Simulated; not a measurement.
# The cost of calculations on CH2OSTe

CH2OSTe (SMILES O=C(S)[TeH]) has 6 atoms, and is taken here as neutral and with spin multiplicity 1. A run at the CCSD(T)/def2-TZVPP level (182 basis functions) took 36 s, on 2 threads of an AMD EPYC 9R45 (Zen 5). Every run below took under a minute.

Neighbour distances include: C–Te 2.16 Å, C–S 1.78 Å, C–O 1.19 Å, Te–H 1.65 Å. Single points, computed with an electronic-structure code. Settings: core potential. Hardware for each run: 2 threads of an AMD EPYC 9R45 (Zen 5).

| Method | Basis | Energy (hartree) | Correlation energy (hartree) | HOMO–LUMO gap (eV) | Dipole (D) | Wall time | Notes |
| --- | --- | --- | --- | --- | --- | --- | --- |
| LDA | def2-TZVPP (182 functions) | −778.16122 | – | 3.27 | – | 0.65 s |  |
| revPBE-D4 | def2-TZVPP (182 functions) | −780.76587 | – | 3.34 | – | 0.95 s |  |
| B97M-V | def2-TZVPP (182 functions) | −780.66774 | – | 3.69 | – | 3.8 s |  |
| r²SCAN-D4 | def2-TZVPP (182 functions) | −780.82471 | – | 3.70 | 2.36 | 2.1 s | also forces |
| HSE06-D4 | def2-TZVPP (182 functions) | −780.53644 | – | 4.39 | – | 1.5 s |  |
| PBE0-D4 | def2-TZVPP (182 functions) | −780.55078 | – | 5.15 | – | 1.3 s |  |
| r²SCAN0-D4 | def2-TZVPP (182 functions) | −780.76682 | – | 5.40 | – | 2.1 s |  |
| PBE-QIDH | def2-TZVPP (182 functions) | −780.27387 | – | – | – | 2.5 s | 11 frozen orbitals |
| MP2 | def2-QZVPP (326 functions) | −779.72059 | −1.23584 | – | – | 8.0 s | 11 frozen orbitals |
| RPA@PBE | def2-TZVPP (182 functions) | −779.90020 | −1.49410 | – | – | 2.2 s | 11 frozen orbitals |
| CCSD(T) | def2-TZVPP (182 functions) | −779.53258 | −1.06632 | – | – | 36 s | 11 frozen orbitals |

At the same numerical settings on the same kind of machine, PBE-QIDH/def2-TZVPP took about 0.64 times as long as B97M-V/def2-TZVPP, RPA@PBE/def2-TZVPP about 0.58 times and CCSD(T)/def2-TZVPP about 9.5 times. A ratio under one can come from fewer iterations or a quieter host. No ratio to B97M-V/def2-TZVPP is drawn for MP2/def2-QZVPP, since the runs differ in settings.

The CCSD(T)/def2-TZVPP run was launched with `dft run in.yaml --threads 2 --pin off --events-out ev --progress --plain --max-ram 4352MiB`.

Times are wall-clock times, each measured once on a shared host, where other jobs can slow it. The times of the program are those of a development build of December 2026. Unless noted, its times include a search for a lower state from other starts. The results hold for the settings shown, and need not be converged.
